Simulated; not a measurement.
Timings for CH6BFGaN: LDA, CCSD(T) and more

CH6BFGaN has 11 atoms, and is taken here as neutral and with spin multiplicity 1. A run at the CCSD(T)/def2-TZVPP level (256 basis functions) needed 3.0 min, on 4 threads of an AMD EPYC 7B13 (Zen 3).

Neighbour distances include: Ga–N 2.08 Å, Ga–C 2.06 Å, B–F 1.35 Å, C–N 1.48 Å. Single points, computed with an electronic-structure code. Hardware for each run: 4 threads of an AMD EPYC 7B13 (Zen 3).

Method     Basis                       Energy (hartree)  Correlation energy (hartree)  HOMO–LUMO gap (eV)  Dipole (D)  Wall time  Notes
LDA        def2-TZVPP (256 functions)  −2141.37022       –                             4.59                –           1.3 s
revPBE-D4  def2-TZVPP (256 functions)  −2145.96055       –                             4.63                –           2.0 s
B97M-V     def2-TZVPP (256 functions)  −2145.75260       –                             4.94                –           7.5 s
r²SCAN-D4  def2-TZVPP (256 functions)  −2146.03024       –                             5.13                3.18        4.1 s      also forces
BHLYP-D4   def2-TZVPP (256 functions)  −2146.02760       –                             8.12                –           2.9 s
HSE06-D4   def2-TZVPP (256 functions)  −2145.64693       –                             5.70                –           3.3 s
PBE0-D4    def2-TZVPP (256 functions)  −2145.65935       –                             6.46                –           3.0 s
PBE-QIDH   def2-TZVPP (256 functions)  −2145.28817       –                             –                   –           5.5 s      13 frozen orbitals
MP2        def2-QZVPP (497 functions)  −2144.64351       −1.27995                      –                   –           24 s       13 frozen orbitals
RPA@PBE    def2-TZVPP (256 functions)  −2144.79294       −1.55412                      –                   –           5.5 s      13 frozen orbitals
CCSD(T)    def2-TZVPP (256 functions)  −2144.35272       −1.03939                      –                   –           3.0 min    13 frozen orbitals

At the same numerical settings on the same kind of machine, PBE-QIDH/def2-TZVPP took about 4.2 times as long as LDA/def2-TZVPP, RPA@PBE/def2-TZVPP about 4.2 times and CCSD(T)/def2-TZVPP about 140 times. No ratio to LDA/def2-TZVPP is drawn for r²SCAN-D4/def2-TZVPP or MP2/def2-QZVPP, since the runs differ in settings.

The CCSD(T)/def2-TZVPP run was launched with:
    dft run in.yaml --threads 4 --pin off --events-out ev --progress --plain --max-ram 10444MiB

Each time is the wall time of a single run on a host shared with other jobs, which makes it rough. The program was a development build of December 2026, and later builds may differ in speed. Unless noted, its times include a search for a lower state from other starts. Results belong to these settings; their convergence is not shown here.
